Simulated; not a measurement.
# How long does r²SCAN take for Si3PH3?

Si3PH3 has 7 atoms, and is taken here as neutral and with spin multiplicity 1. A run at the r²SCAN-D4/def2-SVP level (87 basis functions) took 2.8 s, on 1 thread of an Arm Neoverse V2.

Neighbour distances: Si–P 2.31 to 2.53 Å, Si–Si 2.31 to 2.33 Å, P–H 1.39 Å, Si–H 1.50 to 1.51 Å. Single points, run with an electronic-structure code. Each run used 1 thread of an Arm Neoverse V2.
- r²SCAN-D4 (def2-SVP, 87 functions; no search from other starts): 2.8 s; energy −1211.06488 hartree, HOMO–LUMO gap 0.87 eV
- HF (STO-3G, 39 functions): 0.24 s; energy −1195.33189 hartree

No ratio is drawn from the two times, since the runs differ in settings.

The r²SCAN-D4/def2-SVP run was launched with `dft run input.yaml --threads 1 --pin off --max-ram 2610MiB --events-out events.jsonl --progress --plain --runs-dir runs`.

Each time is the wall time of a single run on a host shared with other jobs, which makes it rough. The program was a development build of December 2026, and later builds may differ in speed. Unless noted, its times include a search for a lower state from other starts. Results belong to these settings; their convergence is not shown here.
